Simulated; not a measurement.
# What PBE and CCSD(T) cost for HfSiH4O4I4

HfSiH4O4I4 has 14 atoms, and is taken here as neutral and with spin multiplicity 1. A run at the CCSD(T)/def2-SVP level (205 basis functions) needed 8.1 s, on one NVIDIA H100 GPU and 4 threads of an AMD EPYC 7R13 (Zen 3). Every run below took under ten seconds.

Neighbour distances include: Hf–I 2.76 Å, Hf–Si 3.31 Å, Hf–O 1.90 to 2.24 Å, Si–I 2.48 to 2.58 Å. Single points, run with an electronic-structure code. Settings: core potential. Each one ran with one NVIDIA H100 GPU and 4 threads of an AMD EPYC 7R13 (Zen 3).

| Method | Basis | Energy (hartree) | Dipole (D) | Wall time | Notes |
| --- | --- | --- | --- | --- | --- |
| LDA | def2-TZVPP | −1827.24293 | 5.23 | 3.8 s | also forces |
| PBE-D4 | def2-TZVPP | −1831.82079 | 5.21 | 3.6 s | also forces |
| B97M-V | def2-TZVPP | −1832.07016 | 5.14 | 5.7 s | also forces |
| r²SCAN-D4 | def2-TZVPP | −1832.62445 | 5.34 | 4.5 s | also forces |
| B3LYP-D4 | def2-TZVPP | −1832.73455 | 5.24 | 4.8 s | also forces |
| PBE0-D4 | def2-TZVPP | −1831.91212 | 5.25 | 4.5 s | also forces |
| ωB97M-V | def2-TZVPP | −1832.05260 | 5.37 | 6.1 s | also forces |
| B2PLYP | def2-TZVPP | −1831.21272 | – | 5.0 s |  |
| MP2 | def2-TZVPP | −1828.88691 | – | 4.2 s |  |
| CCSD(T) | def2-SVP (205 functions) | −1826.56798 | – | 8.1 s |  |

No ratio to PBE-D4/def2-TZVPP is drawn for the higher levels, because of different settings or a GPU on a shared host.

Each time is the wall time of a single run on a shared host, where other jobs can slow it. Other jobs may have used the GPU too. The program was a development build of December 2026, and later builds may differ in speed. Unless noted, its times include a search for a lower state from other starts. The results hold for the settings shown, and need not be converged.
